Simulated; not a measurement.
# C6H18N3Si at 10 levels of theory: results, times and hardware

C6H18N3Si has 28 atoms, and is taken here as neutral and with spin multiplicity 2. A run at the CCSD(T)/def2-SVP level (220 basis functions) took 15 s, on one NVIDIA H100 GPU and 4 threads of an AMD EPYC 7R13 (Zen 3). Every run below took under a minute.

Neighbour distances: Si–N 1.75 Å, C–N 1.44 Å, C–H 1.10 to 1.11 Å. Single points, computed with an electronic-structure code. Settings: unrestricted. Each one ran with one NVIDIA H100 GPU and 4 threads of an AMD EPYC 7R13 (Zen 3).

| Method | Basis | Energy (hartree) | Dipole (D) | Wall time | Notes |
| --- | --- | --- | --- | --- | --- |
| LDA | def2-TZVPP | −688.63104 | 1.01 | 3.5 s | also forces |
| PBE-D4 | def2-TZVPP | −692.72626 | 0.91 | 5.4 s | also forces |
| B97M-V | def2-TZVPP | −693.28913 | 0.77 | 5.1 s | also forces |
| r²SCAN-D4 | def2-TZVPP | −693.12743 | 0.81 | 5.3 s | also forces |
| B3LYP-D4 | def2-TZVPP | −693.46582 | 0.75 | 4.2 s | also forces |
| PBE0-D4 | def2-TZVPP | −692.80287 | 0.76 | 4.3 s | also forces |
| ωB97M-V | def2-TZVPP | −693.16052 | 0.70 | 9.6 s | also forces |
| B2PLYP | def2-TZVPP | −692.90129 | – | 6.2 s |  |
| MP2 | def2-TZVPP | −691.92569 | – | 3.2 s |  |
| CCSD(T) | def2-SVP (220 functions) | −691.19881 | – | 15 s |  |

No ratio to PBE-D4/def2-TZVPP is drawn for the higher levels, because of different settings or searches for a lower state.

Each time is the wall time of a single run on a host shared with other jobs, which makes it rough. Other jobs may have used the GPU too. The program was a development build of December 2026, and later builds may differ in speed. Unless noted, its times include a search for a lower state from other starts. The results hold for the settings shown, and need not be converged.
